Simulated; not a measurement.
# The cost of calculations on Co2Si

Co2Si has 3 atoms, and is taken here as neutral and with spin multiplicity 3, which need not be its ground state. A run at the RPA@PBE/def2-TZVP level (127 basis functions) finished in 4.7 s, on 4 threads of an Arm Neoverse V2, building on an earlier run. Every run below took under five minutes.

Neighbour distances: Co–Co 2.34 Å, Co–Si 2.25 to 2.30 Å. Single points, run with an electronic-structure code. Settings: unrestricted. Each one ran with 4 threads of an Arm Neoverse V2.

| Method | Basis | Energy (hartree) | Correlation energy (hartree) | Wall time | Notes |
| --- | --- | --- | --- | --- | --- |
| PBE-D4 | def2-TZVP (127 functions) | −3054.42243 | – | 6.5 s | no search from other starts; started from an earlier run |
| revPBE-D4 | def2-TZVP (127 functions) | −3054.78768 | – | 7.0 s | no search from other starts; started from an earlier run |
| B97M-V | def2-TZVP (127 functions) | −3054.31478 | – | 29 s | no search from other starts; started from an earlier run |
| r²SCAN-D4 | def2-TZVP (127 functions) | −3054.94564 | – | 15 s | no search from other starts; started from an earlier run |
| HF | STO-3G (45 functions) | −3018.41594 | – | 1.0 s | no search from other starts |
| BHLYP-D4 | def2-TZVP (127 functions) | −3054.86234 | – | 16 s | no search from other starts; started from an earlier run |
| HSE06-D4 | def2-TZVP (127 functions) | −3054.37900 | – | 9.0 s | no search from other starts; started from an earlier run |
| PBE0-D4 | def2-TZVP (127 functions) | −3054.39539 | – | 2.7 min | started from an earlier run |
| PBE-QIDH | def2-TZVP (127 functions) | −3053.92894 | – | 44 s | 15 frozen orbitals; no search from other starts; started from an earlier run |
| RPA@PBE | def2-TZVP (127 functions) | −3053.15146 | −2.11538 | 4.7 s | 15 frozen orbitals; no search from other starts; started from an earlier run |

No ratio to PBE-D4/def2-TZVP is drawn for the higher levels, because of different settings or a start from an earlier run. ⟨S²⟩ of the unrestricted determinant reaches 6.92, against 2.00 for a pure spin state.

The RPA@PBE/def2-TZVP run was launched with `dft run in.yaml --threads 4 --pin off --events-out ev --progress --plain --max-ram 3916MiB`.

Times are wall-clock times, each measured once on a host shared with other jobs, which makes it rough. The times of the program are those of a development build of December 2026. Unless noted, its times include a search for a lower state from other starts. The results hold for the settings shown, and need not be converged.
